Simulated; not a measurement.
# Timings for Li12Cl12: PBEsol and HSE06

The system is a slab of composition Li12Cl12. A run at the HSE06 level (24 atoms, 4×3×1 k mesh) needed 3.3 min, on 7 threads of an Arm Neoverse V2.

Cell: 24 atoms, edges of 3.582, 5.066 and 32.703 Å, angles of 90°. Single point with forces, populations and analysis of states, computed with an electronic-structure code. Settings: plane waves to 420 eV with PAW; a 4×3×1 k mesh; no spin polarisation. HSE06 took 3.3 min on 7 threads of an Arm Neoverse V2. Result: gap 6.38 eV, largest force 0.052 eV/Å.

Starting cell: 24 atoms, edges of 3.582, 5.066 and 32.703 Å, angles of 90°. Its atoms' positions may differ from those above. Relaxation of the atoms, run with an electronic-structure code. Further output: populations. Settings: plane waves to 420 eV with PAW; a 6×4×1 k mesh; no spin polarisation. PBEsol took 68 s on 7 threads of an Arm Neoverse V2. Result: gap 5.20 eV.

The HSE06 run was launched with `dft run in.yaml --threads 7 --pin off --max-ram 26600MiB --runs-dir r --events-out ev --progress --plain`.

Times are wall-clock times, each measured once on a shared host, where other jobs can slow it. The times of the program are those of a development build of December 2026. Gaps lie between the cell's highest filled and lowest empty level on the k mesh. The results hold for the settings shown, and need not be converged.
